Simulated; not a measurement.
# How long does CCSD(T) take for C3H5Cl2?

C3H5Cl2 (SMILES C[C+](Cl)CCl) has 10 atoms, and is taken here with a charge of +1 and with spin multiplicity 1. A run at the CCSD(T)/def2-SVP level (103 basis functions) took 8.4 s, on 2 threads of an Arm Neoverse V1. Every run below took under a minute.

Neighbour distances: C–Cl 1.66 to 1.81 Å, C–C 1.46 to 1.48 Å, C–H 1.10 to 1.11 Å. Single points, computed with an electronic-structure code. Each run used 2 threads of an Arm Neoverse V1.
- PBE0 (def2-TZVPD, 248 functions; also forces): 11 s; energy −1037.02746 hartree, HOMO–LUMO gap 5.07 eV
- MP2 (def2-TZVPP, 247 functions; 13 frozen orbitals): 6.3 s; energy −1036.13501 hartree, correlation energy −0.86282 hartree
- CCSD(T) (def2-SVP, 103 functions; 13 frozen orbitals): 8.4 s; energy −1035.57254 hartree, correlation energy −0.75311 hartree

No ratio to PBE0/def2-TZVPD is drawn for MP2/def2-TZVPP or CCSD(T)/def2-SVP, since the runs differ in settings.

Another geometry was used too. Neighbour distances: C–Cl 1.65 to 1.79 Å, C–C 1.44 to 1.47 Å, C–H 1.09 to 1.10 Å. Single point, computed with an electronic-structure code. Settings: def2-SVP (103 functions); no search from other starts. r²SCAN-D4 took 2.1 s on 2 threads of an Arm Neoverse V1. Result: energy −1036.89566 hartree.

The CCSD(T)/def2-SVP run was launched with `dft run input.yaml --threads 2 --pin off --max-ram 4350MiB --events-out events.jsonl --progress --plain --runs-dir runs`.

Each time is the wall time of a single run on a host shared with other jobs, which makes it rough. The program was a development build of December 2026, and later builds may differ in speed. Unless noted, its times include a search for a lower state from other starts. The results hold for the settings shown, and need not be converged.
